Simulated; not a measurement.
Timings for Cu15Al4: PBE and r²SCAN

The system is a crystal of composition Cu15Al4. A run at the r²SCAN level (19 atoms, 10×10×2 k mesh) took 60 s, on 4 threads of an Intel Xeon 6975P-C (Granite Rapids). Every run below took under five minutes.

Cell: 19 atoms, space group P4/mmm, edges of 3.609, 3.609 and 18.456 Å, angles of 90°, 12.65 Å³ per atom. Single points with forces, stress, Bader charges and fields on a grid, run with an electronic-structure code. Settings: plane waves to 500 eV with PAW; a 10×10×2 k mesh; no spin polarisation. Each one ran with 4 threads of an Intel Xeon 6975P-C (Granite Rapids).

Method  Gap (eV)  Pressure (GPa)  Largest force (eV/Å)  Wall time
PBE     none      1.5             0.112                 45 s
r²SCAN  none      −3.6            0.092                 60 s

No cost ratio is given, since the runs differ in settings.

The r²SCAN run was launched with:
    dft run input.yaml --threads 4 --pin off --max-ram 8192MiB --backend cpu --events-out ev --progress --plain --runs-dir out

Times are wall-clock times, each measured once on a host shared with other jobs, which makes it rough. The program was a development build of December 2026, and later builds may differ in speed. Results belong to these settings; their convergence is not shown here.
